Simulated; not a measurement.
# How long does PBE0 take for C3H9NOW?

C3H9NOW has 15 atoms, and is taken here as neutral and with spin multiplicity 3, which need not be its ground state. A run at the PBE0/def2-SVPD level (210 basis functions) took 24 s, on 2 threads of an Intel Xeon 6975P-C (Granite Rapids). Every run below took under a minute.

Neighbour distances include: W–O 1.71 Å, W–N 1.75 Å, W–C 2.12 Å, C–N 1.42 Å. Single point, run with an electronic-structure code. Settings: def2-SVPD (210 functions); unrestricted; core potential. PBE0 took 24 s on 2 threads of an Intel Xeon 6975P-C (Granite Rapids). Result: energy −316.26939 hartree.

Another geometry was used too. Neighbour distances include: W–O 1.70 Å, W–N 1.86 Å, W–C 2.21 Å, C–N 1.39 Å. Single point, run with an electronic-structure code. Settings: def2-SVP (147 functions); unrestricted; no search from other starts; core potential. r²SCAN-D4 took 4.8 s on 2 threads of an Intel Xeon 6975P-C (Granite Rapids). Result: energy −316.48527 hartree.

The PBE0/def2-SVPD run was launched with `dft run input.yaml --threads 2 --pin off --max-ram 6090MiB --events-out events.jsonl --progress --plain --runs-dir runs`.

Times are wall-clock times, each measured once on a shared host, where other jobs can slow it. The program was a development build of December 2026, and later builds may differ in speed. Unless noted, its times include a search for a lower state from other starts. The results hold for the settings shown, and need not be converged.
